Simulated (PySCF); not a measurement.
# How long does PBE0 take for C8H9OP?

C8H9OP (SMILES CC(=O)c1cpcc(C)c1) has 19 atoms, and is taken here as neutral and with spin multiplicity 1. An NMR calculation at the PBE0/pcSseg-1 level (222 basis functions) took 42 s in PySCF, on 1 thread of an Arm Neoverse V2. Every run below took under a minute.

Neighbour distances: C–P 1.73 Å, C–O 1.21 Å, C–C 1.40 to 1.51 Å, C–H 1.09 to 1.10 Å. NMR calculations, run with PySCF 2.14.0 (with in-house routines). Settings: pcSseg-1 (222 functions); density fitting. Each one ran with 1 thread of an Arm Neoverse V2.

| Method | Mean C shielding (ppm) | Mean H shielding (ppm) | HOMO–LUMO gap (eV) | Wall time | Notes |
| --- | --- | --- | --- | --- | --- |
| PBE0 | 57.2 | 26.47 | 5.24 | 42 s | continuum solvent, benzene; also field gradients |
| ωB97X-D | 56.4 | 26.67 | 8.64 | 51 s |  |

No cost ratio is given, since the runs differ in settings.

Times are wall-clock times, each measured once on a host shared with other jobs, which makes it rough. The results hold for the settings shown, and need not be converged.
